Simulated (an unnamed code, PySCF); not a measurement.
# CH3Cl3HfO: results and run times by method

CH3Cl3HfO has 9 atoms, and is taken here as neutral and with spin multiplicity 1. A run at the CCSD(T)/def2-QZVPP level (478 basis functions) needed 67 s in the unnamed code, on one NVIDIA H100 GPU and 2 threads of an AMD EPYC 7R13 (Zen 3).

Neighbour distances: Hf–Cl 2.35 Å, Hf–O 1.88 Å, C–O 1.39 Å, C–H 1.10 Å. Single points, computed with the unnamed code. Settings: core potential.

| Method | Basis | Energy (hartree) | Dipole (D) | Wall time | Hardware | Notes |
| --- | --- | --- | --- | --- | --- | --- |
| LDA | def2-TZVPP | −1538.68186 | 3.25 | 0.93 s | 8 threads, Intel Xeon 6975P-C (Granite Rapids) | also forces |
| PBE-D4 | def2-TZVPP | −1543.49375 | 3.16 | 1.3 s | 8 threads, Intel Xeon 6975P-C (Granite Rapids) | also forces |
| B97M-V | def2-TZVPP | −1543.79812 | 3.08 | 4.0 s | 8 threads, Intel Xeon 6975P-C (Granite Rapids) | also forces |
| r²SCAN-D4 | def2-TZVPP | −1544.04295 | 3.20 | 2.2 s | 8 threads, Intel Xeon 6975P-C (Granite Rapids) | also forces |
| B3LYP-D4 | def2-TZVPP | −1544.24227 | 3.14 | 2.4 s | 8 threads, Intel Xeon 6975P-C (Granite Rapids) | also forces |
| PBE0-D4 | def2-TZVPP | −1543.57522 | 3.14 | 2.2 s | 8 threads, Intel Xeon 6975P-C (Granite Rapids) | also forces |
| ωB97M-V | def2-TZVPP | −1543.97615 | 3.10 | 4.8 s | 8 threads, Intel Xeon 6975P-C (Granite Rapids) | also forces |
| B2PLYP | def2-TZVPP | −1543.59146 | – | 2.6 s | 8 threads, Intel Xeon 6975P-C (Granite Rapids) |  |
| MP2 | def2-TZVPP | −1542.16679 | – | 1.8 s | 8 threads, Intel Xeon 6975P-C (Granite Rapids) |  |
| CCSD(T) | def2-TZVPP | −1542.27380 | – | 62 s | 8 threads, Intel Xeon 6975P-C (Granite Rapids) |  |
| CCSD(T) | def2-QZVPP (478 functions) | −1542.45813 | – | 67 s | 1 × NVIDIA H100 + 2 threads, AMD EPYC 7R13 (Zen 3) |  |

On like hardware and at like settings, r²SCAN-D4/def2-TZVPP took about 1.7 times as long as PBE-D4/def2-TZVPP, and ωB97M-V/def2-TZVPP about 3.8 times. No ratio to PBE-D4/def2-TZVPP is drawn for some of the others, since the runs differ in hardware or settings.

Another geometry was used too. Neighbour distances: Hf–Cl 2.34 Å, Hf–O 1.87 Å, C–O 1.40 Å, C–H 1.09 Å. Single points, computed with PySCF 2.14.0. Settings: density fitting; core potential. Each one ran with 2 threads of an Intel Xeon 6975P-C (Granite Rapids).

| Method | Basis | Energy (hartree) | Correlation energy (hartree) | HOMO–LUMO gap (eV) | Dipole (D) | Notes |
| --- | --- | --- | --- | --- | --- | --- |
| PBE-D4 | def2-TZVPP (286 functions) | −1543.49342 | – | 5.57 | 3.29 |  |
| r²SCAN-D4 | def2-TZVPP (286 functions) | −1544.04321 | – | 6.10 | 3.33 |  |
| ωB97M-V | def2-TZVPP (286 functions) | −1543.97633 | – | 12.22 | 3.24 |  |
| PBE-QIDH | def2-TZVPP (286 functions) | −1543.22675 | – | – | – | 17 frozen orbitals |
| MP2 | def2-TZVPP (286 functions) | −1542.16692 | −1.28913 | – | – | 17 frozen orbitals |
| CCSD(T) | def2-SVP (129 functions) | −1541.26669 | −1.01312 | – | – | 17 frozen orbitals |

The CCSD(T)/def2-SVP run was launched with `python input.py`.

Each time is the wall time of a single run on a host shared with other jobs, which makes it rough. Other jobs may have used the GPU too. The times of the unnamed code are those of a development build of December 2026. Unless noted, its times include a search for a lower state from other starts. The results hold for the settings shown, and need not be converged.
